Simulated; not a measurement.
# How long does HSE06 take for Li30Ca2Cl32?

The system is a supercell of composition Li30Ca2Cl32. A run at the HSE06 level (64 atoms, 1×1×1 shifted k mesh) needed 25 s, on one NVIDIA GB300 GPU and 8 threads of an Arm Neoverse V2. Every run below took under a minute.

Cell: 64 atoms, edges of 10.133 Å, angles of 90°, 16.26 Å³ per atom. Single points with forces, populations and analysis of states, computed with an electronic-structure code. Settings: a 1×1×1 shifted k mesh; no spin polarisation; symmetry off. Each run used one NVIDIA GB300 GPU and 8 threads of an Arm Neoverse V2.

| Method | Basis | Gap (eV) | Largest force (eV/Å) | Wall time |
| --- | --- | --- | --- | --- |
| r²SCAN | PAW, 500 eV | 0.14 | 0.091 | 4.8 s |
| HSE06 | PAW, 420 eV | 0.68 | 0.226 | 25 s |

No ratio is drawn from the two times, since the runs differ in settings.

The HSE06 run was launched with `dft run in.yaml --threads 8 --pin off --max-ram 118750MiB --runs-dir r --events-out ev --progress --plain --backend cuda --devices 0,`.

Each time is the wall time of a single run on a shared host, where other jobs can slow it. Other jobs may have used the GPU too. The times of the program are those of a development build of December 2026. Gaps lie between the cell's highest filled and lowest empty level on the k mesh. Results belong to these settings; their convergence is not shown here.
